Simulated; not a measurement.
# C4H12MoN2O2 at 9 levels of theory: results, times and hardware

C4H12MoN2O2 has 21 atoms, and is taken here as neutral and with spin multiplicity 1. A run at the RPA@PBE/def2-TZVP level (360 basis functions) finished in 12 s, on one NVIDIA H100 GPU and 2 threads of an AMD EPYC 7R13 (Zen 3), building on an earlier run. Every run below took under a minute.

Neighbour distances: Mo–O 1.72 Å, Mo–N 1.95 Å, C–N 1.45 Å, C–H 1.11 to 1.12 Å. Single points, computed with an electronic-structure code. Settings: no search from other starts. Hardware for each run: one NVIDIA H100 GPU and 2 threads of an AMD EPYC 7R13 (Zen 3).

| Method | Basis | Energy (hartree) | Correlation energy (hartree) | HOMO–LUMO gap (eV) | Dipole (D) | Wall time | Notes |
| --- | --- | --- | --- | --- | --- | --- | --- |
| PBE-D4 | def2-TZVP (360 functions) | −487.67834 | – | 2.89 | – | 14 s | core potential; started from an earlier run |
| r²SCAN-D4 | def2-TZVP (360 functions) | −487.93534 | – | 3.17 | 4.76 | 13 s | core potential; started from an earlier run; also forces |
| HF | STO-3G (79 functions) | −4347.86260 | – | 12.30 | – | 8.5 s |  |
| HSE06-D4 | def2-TZVP (360 functions) | −487.59565 | – | 4.11 | – | 11 s | core potential; started from an earlier run |
| PBE0-D4 | def2-TZVP (360 functions) | −487.61870 | – | 4.89 | – | 13 s | core potential; started from an earlier run |
| ωB97M-V | def2-TZVP (360 functions) | −487.81448 | – | 9.10 | – | 21 s | core potential; started from an earlier run |
| B2PLYP | def2-TZVP (360 functions) | −487.67263 | – | – | – | 11 s | 8 frozen orbitals; core potential; started from an earlier run |
| MP2 | def2-TZVP (360 functions) | −486.94101 | −2.15285 | – | – | 12 s | 8 frozen orbitals; core potential; started from an earlier run |
| RPA@PBE | def2-TZVP (360 functions) | −487.85962 | −3.19933 | – | – | 12 s | 8 frozen orbitals; core potential; started from an earlier run |

No ratio to PBE-D4/def2-TZVP is drawn for the higher levels, because of different settings or a start from an earlier run.

The RPA@PBE/def2-TZVP run was launched with `dft run in.yaml --threads 2 --pin off --events-out ev --progress --plain --max-ram 32768MiB --backend cuda --devices 0, --max-vram 18GiB`.

Times are wall-clock times, each measured once on a host shared with other jobs, which makes it rough. Other jobs may have used the GPU too. The times of the program are those of a development build of December 2026. The results hold for the settings shown, and need not be converged.
